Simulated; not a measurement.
# Timings for Al2B: PBE, B2PLYP and more

Al2B has 3 atoms, and is taken here with a charge of +1 and with spin multiplicity 5, which need not be its ground state. A run at the B2PLYP/def2-QZVPP level (197 basis functions) took 78 s, on 1 thread of an Arm Neoverse V1. Every run below took under five minutes.

Neighbour distances: Al–Al 2.73 Å, Al–B 2.01 Å. Single points, run with an electronic-structure code. Settings: def2-QZVPP (197 functions); unrestricted. Each run used 1 thread of an Arm Neoverse V1.

| Method | Energy (hartree) | Wall time | Notes |
| --- | --- | --- | --- |
| BLYP | −509.26203 | 36 s |  |
| PBE | −508.94773 | 30 s |  |
| B97M-V | −509.14684 | 83 s |  |
| r²SCAN | −509.18571 | 74 s |  |
| HF | −508.12966 | 69 s |  |
| B3LYP | −509.28803 | 20 s |  |
| PBE0 | −508.98566 | 15 s |  |
| ωB97M-V | −509.19191 | 79 s |  |
| B2PLYP | −508.98363 | 78 s | 11 frozen orbitals |

No ratio to PBE is drawn for the higher levels, because of searches for a lower state.

The B2PLYP run was launched with `dft run in.yaml --threads 1 --pin off --events-out ev --progress --plain --max-ram 2393MiB`.

Times are wall-clock times, each measured once on a host shared with other jobs, which makes it rough. The program was a development build of December 2026, and later builds may differ in speed. Unless noted, its times include a search for a lower state from other starts. Results belong to these settings; their convergence is not shown here.
